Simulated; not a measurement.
# What PBE and B3LYP cost for CH8AlN

CH8AlN has 11 atoms, and is taken here as neutral and with spin multiplicity 1. A geometry optimisation at the B3LYP/6-31G* level (65 basis functions) took 64 s, on 1 thread of an Arm Neoverse V1. Every run below took under five minutes.

Neighbour distances at the start include: Al–N 1.87 Å, Al–C 1.96 Å, Al–H 1.59 Å, N–H 1.01 Å. No bond of normal length joins CH6AlN and H2, which come within 2.27 Å. Geometry optimisation, run with an electronic-structure code. Settings: 6-31G* (65 functions). B3LYP took 64 s on 1 thread of an Arm Neoverse V1. Result: energy −340.11336 hartree, dipole 1.12 D.

Neighbour distances at the start include: Al–N 1.80 Å, Al–C 1.97 Å, Al–H 1.60 Å, N–H 1.02 Å. No bond of normal length joins CH6AlN and H2, which come within 2.21 Å. Geometry optimisation, run with an electronic-structure code. Settings: 6-31G* (65 functions). PBE took 42 s on 1 thread of an Arm Neoverse V1. Result: energy −339.79826 hartree, dipole 1.32 D.

The B3LYP run was launched with `dft run input.yaml --threads 1 --pin off --max-ram 2048MiB --backend cpu --events-out ev --progress --plain --runs-dir out`.

Times are wall-clock times, each measured once on a shared host, where other jobs can slow it. The times of the program are those of a development build of December 2026. Unless noted, its times include a search for a lower state from other starts. Results belong to these settings; their convergence is not shown here.
